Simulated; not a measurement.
# Timings for SnH2SeF: HF and r²SCAN

SnH2SeF (SMILES F[SeH]=[SnH+]) has 5 atoms, and is taken here with a charge of +1 and with spin multiplicity 1. A run at the r²SCAN-D4/def2-SVP level (82 basis functions) took 1.3 s, on 2 threads of an Arm Neoverse V2.

Neighbour distances: Sn–Se 2.86 Å, Se–F 1.90 Å, Sn–H 2.02 Å, Se–H 1.45 Å. Single points, run with an electronic-structure code. Hardware for each run: 2 threads of an Arm Neoverse V2.
- r²SCAN-D4 (def2-SVP, 82 functions; no search from other starts; core potential): 1.3 s; energy −2716.19123 hartree
- HF (STO-3G, 52 functions): 0.50 s; energy −8435.71417 hartree

No cost ratio is given, since the runs differ in settings.

The r²SCAN-D4/def2-SVP run was launched with `dft run input.yaml --threads 2 --pin off --max-ram 4350MiB --events-out events.jsonl --progress --plain --runs-dir runs`.

Each time is the wall time of a single run on a shared host, where other jobs can slow it. The times of the program are those of a development build of December 2026. Unless noted, its times include a search for a lower state from other starts. The results hold for the settings shown, and need not be converged.
